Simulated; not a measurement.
# The cost of calculations on AlBSiH4

AlBSiH4 has 7 atoms, and is taken here as neutral and with spin multiplicity 1. A run at the CCSD(T)/def2-TZVPP level (171 basis functions) took 21 s, on 2 threads of an Arm Neoverse V2. Every run below took under a minute.

Neighbour distances include: Al–Si 2.63 Å, B–Si 1.94 Å, Al–B 1.97 Å, Si–H 1.49 to 1.50 Å. No bond of normal length joins AlBSiH2 and H2, which come within 2.40 Å. Single points, run with an electronic-structure code. Settings: def2-TZVPP (171 functions). Hardware for each run: 2 threads of an Arm Neoverse V2.
- PBE-D4: 2.1 s; energy −558.68833 hartree
- r²SCAN-D4: 4.4 s; energy −558.93447 hartree
- B3LYP-D4: 2.6 s; energy −559.06662 hartree
- PBE0-D4: 2.5 s; energy −558.73248 hartree, HOMO–LUMO gap 2.74 eV
- ωB97M-V: 9.0 s; energy −558.93824 hartree
- CCSD(T) (11 frozen orbitals): 21 s; energy −558.05374 hartree, correlation energy −0.39231 hartree

With matching settings and hardware, r²SCAN-D4 took about 2.1 times as long as PBE-D4, ωB97M-V about 4.3 times and CCSD(T) about 9.7 times.

The CCSD(T) run was launched with `dft run in.yaml --threads 2 --pin off --events-out ev --progress --plain --max-ram 4352MiB`.

Each time is the wall time of a single run on a host shared with other jobs, which makes it rough. The times of the program are those of a development build of December 2026. Unless noted, its times include a search for a lower state from other starts. Results belong to these settings; their convergence is not shown here.
